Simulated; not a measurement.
How long does r²SCAN take for CH7AlBeSi?

CH7AlBeSi has 11 atoms, and is taken here as neutral and with spin multiplicity 1. A run at the r²SCAN-D4/def2-SVP level (94 basis functions) took 1.8 s, on 2 threads of an Arm Neoverse V1.

Neighbour distances include: Al–Si 2.42 Å, Al–C 2.03 Å, Be–Al 2.55 Å, Be–C 1.71 Å. Single points, run with an electronic-structure code. Each one ran with 2 threads of an Arm Neoverse V1.

Method     Basis                    Energy (hartree)  Wall time  Notes
r²SCAN-D4  def2-SVP (94 functions)  −588.59844        1.8 s      no search from other starts
HF         STO-3G (35 functions)    −580.44369        0.14 s

No cost ratio is given, since the runs differ in settings.

The r²SCAN-D4/def2-SVP run was launched with:
    dft run input.yaml --threads 2 --pin off --max-ram 4350MiB --events-out events.jsonl --progress --plain --runs-dir runs

Times are wall-clock times, each measured once on a shared host, where other jobs can slow it. The times of the program are those of a development build of December 2026. Unless noted, its times include a search for a lower state from other starts. Results belong to these settings; their convergence is not shown here.
